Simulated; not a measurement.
Ga2PBr3: results and run times by method

Ga2PBr3 has 6 atoms, and is taken here as neutral and with spin multiplicity 1. A run at the RPA@PBE/def2-TZVP level (277 basis functions) finished in 12 s, on 4 threads of an Arm Neoverse V2, building on an earlier run. Every run below took under a minute.

Neighbour distances: Ga–Br 2.27 to 2.54 Å, Ga–Ga 2.84 Å, Ga–P 2.21 Å. Single points, computed with an electronic-structure code. Settings: no search from other starts. Hardware for each run: 4 threads of an Arm Neoverse V2.

Method     Basis                      Energy (hartree)  Correlation energy (hartree)  HOMO–LUMO gap (eV)  Wall time  Notes
PBE-D4     def2-TZVP (277 functions)  −11911.88090      –                             2.95                4.5 s      started from an earlier run
B97M-V     def2-TZVP (277 functions)  −11911.54691      –                             3.40                19 s       started from an earlier run
r²SCAN-D4  def2-TZVP (277 functions)  −11913.67889      –                             3.35                12 s       started from an earlier run
HF         6-31G (148 functions)      −11902.87558      –                             9.62                3.0 s
B3LYP-D4   6-31G (148 functions)      −11912.09825      –                             4.31                3.9 s
LC-ωPBE    def2-TZVP (277 functions)  −11912.06159      –                             9.13                8.0 s      started from an earlier run
PBE0-D4    def2-TZVP (277 functions)  −11912.25022      –                             4.70                15 s       started from an earlier run
PBE-QIDH   def2-TZVP (277 functions)  −11910.55103      –                             –                   48 s       50 frozen orbitals; started from an earlier run; also forces
MP2        def2-TZVP (277 functions)  −11906.11044      −1.39478                      –                   15 s       50 frozen orbitals; started from an earlier run
RPA@PBE    def2-TZVP (277 functions)  −11906.66707      −2.07225                      –                   12 s       50 frozen orbitals; started from an earlier run

At the same numerical settings on the same kind of machine, B3LYP-D4/6-31G took about 1.3 times as long as HF/6-31G. No ratio to HF/6-31G is drawn for the other higher levels, since the runs differ in settings.

The RPA@PBE/def2-TZVP run was launched with:
    dft run in.yaml --threads 4 --pin off --events-out ev --progress --plain --max-ram 4787MiB

Each time is the wall time of a single run on a host shared with other jobs, which makes it rough. The times of the program are those of a development build of December 2026. The results hold for the settings shown, and need not be converged.
